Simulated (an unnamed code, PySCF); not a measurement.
# The cost of calculations on H3S

H3S has 4 atoms, and is taken here as neutral and with spin multiplicity 2.

Neighbour distances: S–H 1.36 Å. Single points, computed with the unnamed code. Settings: unrestricted. Each one ran with 1 thread of an Arm Neoverse V2.

| Method | Basis | Energy (hartree) | Correlation energy (hartree) | Wall time | Notes |
| --- | --- | --- | --- | --- | --- |
| PBE | 6-31G (19 functions) | −399.56720 | – | 3.9 s |  |
| revPBE | 6-31G (19 functions) | −399.67662 | – | 4.5 s |  |
| r²SCAN | 6-31G (19 functions) | −399.71219 | – | 8.7 s |  |
| HF | 6-31G (19 functions) | −398.99628 | – | 0.26 s |  |
| HSE06 | 6-31G (19 functions) | −399.58822 | – | 6.3 s |  |
| PBE0 | 6-31G (19 functions) | −399.59584 | – | 3.9 s |  |
| r²SCAN0 | 6-31G (19 functions) | −399.70255 | – | 18 s |  |
| B2PLYP | 6-31G (19 functions) | −399.55079 | – | 3.6 s | 5 frozen orbitals |
| MP2 | 6-31G (19 functions) | −399.06049 | −0.06422 | 0.26 s | 5 frozen orbitals |
| RPA@PBE | 6-31G (19 functions) | −399.13982 | −0.15431 | 4.2 s | 5 frozen orbitals |
| CCSD(T) | 6-31G (19 functions) | −399.08155 | −0.08527 | 0.36 s | 5 frozen orbitals |
| CCSDT | 6-31G (19 functions) | −399.08187 | −0.08559 | 1.1 s | 5 frozen orbitals |
| CCSDT(Q) | 6-31G (19 functions) | −399.08194 | −0.08566 | 1.2 s | 5 frozen orbitals |
| CCSDTQ | 3-21G (19 functions) | −397.16078 | −0.08910 | 23 s | 5 frozen orbitals |
| full CI | 6-31G (19 functions) | −399.08195 | – | 22 s | 5 frozen orbitals |

No ratio to PBE/6-31G is drawn for the higher levels, because of different settings or searches for a lower state. CCSDT(Q)/6-31G lies 0.39 millihartree below CCSD(T)/6-31G. The T1 diagnostic reaches 0.098, so coupled cluster is less dependable here than usual.

Neighbour distances: S–H 1.36 Å. Single points, run with PySCF 2.14.0 (with in-house routines). Settings: unrestricted. Each run used 1 thread of an Intel Xeon Platinum 8488C (Sapphire Rapids).

| Method | Basis | Energy (hartree) | Correlation energy (hartree) | Dipole (D) | Notes |
| --- | --- | --- | --- | --- | --- |
| HF | aug-cc-pVTZ (119 functions) | −399.13669 | – | 1.50 | density fitting |
| PBE0-D3(BJ) | ma-def2-TZVP (59 functions) | −399.71290 | – | 1.02 | density fitting |
| MP2 | aug-cc-pVTZ (119 functions) | −399.34727 | −0.21050 | – | 5 frozen orbitals |
| CCSD(T) | aug-cc-pVTZ (119 functions) | −399.38368 | −0.24690 | – | 5 frozen orbitals |

MP2/aug-cc-pVTZ gives 85 % of the correlation energy of CCSD(T)/aug-cc-pVTZ.

The full CI/6-31G run was launched with `dft run molecule.yaml --threads 1 --pin off --max-ram 2610MiB --events-out events.jsonl --progress --plain --runs-dir runs`.

Each time is the wall time of a single run on a shared host, where other jobs can slow it. The times of the unnamed code are those of a development build of December 2026. Unless noted, its times include a search for a lower state from other starts. Results belong to these settings; their convergence is not shown here.
